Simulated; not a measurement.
# Timings for AlBGeH4: PBE0 and CCSD(T)

AlBGeH4 has 7 atoms, and is taken here as neutral and with spin multiplicity 1. A run at the CCSD(T)/def2-TZVP level (140 basis functions) finished in 30 s, on 1 thread of an Arm Neoverse V1. Every run below took under a minute.

Neighbour distances include: Al–Ge 2.45 Å, B–Ge 2.04 Å, Al–B 2.02 Å, Ge–H 1.76 Å. Single points, computed with an electronic-structure code. Hardware for each run: 1 thread of an Arm Neoverse V1.

| Method | Basis | Energy (hartree) | Correlation energy (hartree) | HOMO–LUMO gap (eV) | Dipole (D) | Wall time | Notes |
| --- | --- | --- | --- | --- | --- | --- | --- |
| PBE0 | def2-TZVPD (170 functions) | −2346.24458 | – | 4.71 | 1.37 | 9.3 s | also forces |
| CCSD(T) | def2-TZVP (140 functions) | −2344.73403 | −0.49022 | – | – | 30 s | 15 frozen orbitals |

No cost ratio is given, since the runs differ in settings.

The CCSD(T)/def2-TZVP run was launched with `dft run input.yaml --threads 1 --pin off --max-ram 2610MiB --events-out events.jsonl --progress --plain --runs-dir runs`.

Each time is the wall time of a single run on a host shared with other jobs, which makes it rough. The times of the program are those of a development build of December 2026. Unless noted, its times include a search for a lower state from other starts. Results belong to these settings; their convergence is not shown here.
